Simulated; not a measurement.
# GeSiNH6F at 2 levels of theory: results, times and hardware

GeSiNH6F (SMILES N=[SiH2].[F][GeH3]) has 10 atoms, and is taken here as neutral and with spin multiplicity 1. A run at the r²SCAN-D4/def2-SVP level (108 basis functions) finished in 2.3 s, on 2 threads of an Arm Neoverse V2. Every run below took under ten seconds.

Neighbour distances include: Ge–F 1.76 Å, Si–N 1.62 Å, Ge–H 1.48 to 1.51 Å, Si–H 1.45 to 1.46 Å. No bond of normal length joins GeH3F and SiNH3, which come within 2.75 Å. Single points, run with an electronic-structure code. Hardware for each run: 2 threads of an Arm Neoverse V2.

| Method | Basis | Energy (hartree) | HOMO–LUMO gap (eV) | Wall time | Notes |
| --- | --- | --- | --- | --- | --- |
| r²SCAN-D4 | def2-SVP (108 functions) | −2524.08452 | 4.17 | 2.3 s | no search from other starts |
| HF | STO-3G (43 functions) | −2492.51620 | – | 0.22 s |  |

No ratio is drawn from the two times, since the runs differ in settings.

The r²SCAN-D4/def2-SVP run was launched with `dft run input.yaml --threads 2 --pin off --max-ram 4350MiB --events-out events.jsonl --progress --plain --runs-dir runs`.

Times are wall-clock times, each measured once on a shared host, where other jobs can slow it. The program was a development build of December 2026, and later builds may differ in speed. Unless noted, its times include a search for a lower state from other starts. The results hold for the settings shown, and need not be converged.
